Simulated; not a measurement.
# What PBE and PBE0 cost for Al4N4H4F4

Al4N4H4F4 has 16 atoms, and is taken here with a charge of +1 and with spin multiplicity 2. A run at the PBE0-D4/def2-TZVP level (420 basis functions) took 7.0 s, on one NVIDIA H100 GPU and 2 threads of an AMD EPYC 7R13 (Zen 3).

Neighbour distances: Al–Al 2.73 Å, Al–F 1.68 Å, Al–N 1.93 Å, N–H 1.02 Å. Single points, computed with an electronic-structure code. Settings: def2-TZVP (420 functions); unrestricted; no search from other starts; density fitting. Hardware for each run: one NVIDIA H100 GPU and 2 threads of an AMD EPYC 7R13 (Zen 3).
- PBE-D4 (started from an earlier run): 8.0 s; energy −1590.04909 hartree
- PBE0-D4: 7.0 s; energy −1590.12549 hartree
- ωB97M-V (started from an earlier run): 18 s; energy −1590.98774 hartree

No ratio to PBE-D4 is drawn for PBE0-D4 or ωB97M-V, because of different settings or a start from an earlier run.

The PBE0-D4 run was launched with `dft run in.yaml --threads 2 --pin off --events-out ev --progress --plain --max-ram 32768MiB --backend cuda --devices 0, --max-vram 18GiB`.

Each time is the wall time of a single run on a shared host, where other jobs can slow it. Other jobs may have used the GPU too. The program was a development build of December 2026, and later builds may differ in speed. Results belong to these settings; their convergence is not shown here.
